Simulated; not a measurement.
# Timings for Sr2WNiO6: PBE, r²SCAN and more

The system is a crystal of composition Sr2WNiO6. A relaxation of cell and atoms at the r²SCAN level (10 atoms, 6×6×6 k mesh) needed 2.1 min, on 2 threads of a virtual AMD Turin (Zen 5).

Starting cell: 10 atoms, space group I4/m, edges of 5.576 Å, angles of 120.2°, 120.2° and 89.6°, 12.22 Å³ per atom. Relaxations of cell and atoms, computed with an electronic-structure code. Further output: populations. Settings: spin-polarised.
- PBE (plane waves to 420 eV with PAW; 8×8×8 mesh): 13 min on 1 thread of an Arm Neoverse V1; relaxed volume 12.52 Å³/atom, gap 1.05 eV, net moment 2.00 μB
- PBEsol (plane waves to 420 eV with PAW; 8×8×8 mesh): 4.7 min on 2 threads of an Intel Xeon Platinum 8488C (Sapphire Rapids); relaxed volume 11.98 Å³/atom, gap 0.79 eV, net moment 2.00 μB
- r²SCAN (plane waves to 500 eV with PAW; 6×6×6 mesh): 2.1 min on 2 threads of a virtual AMD Turin (Zen 5); relaxed volume 12.22 Å³/atom, gap 2.31 eV, net moment 2.00 μB

No ratio to PBE is drawn for r²SCAN, since the runs differ in hardware and settings.

The r²SCAN run was launched with `dft run input.yaml --threads 2 --pin off --max-ram 5120MiB --backend cpu --events-out ev --progress --plain --runs-dir out`.

Each time is the wall time of a single run on a host shared with other jobs, which makes it rough. The program was a development build of December 2026, and later builds may differ in speed. With spin, its times can include a search for a lower state. Gaps are read on the k mesh, which can miss the band edges. Some runs may not have reached the lowest state. Results belong to these settings; their convergence is not shown here.
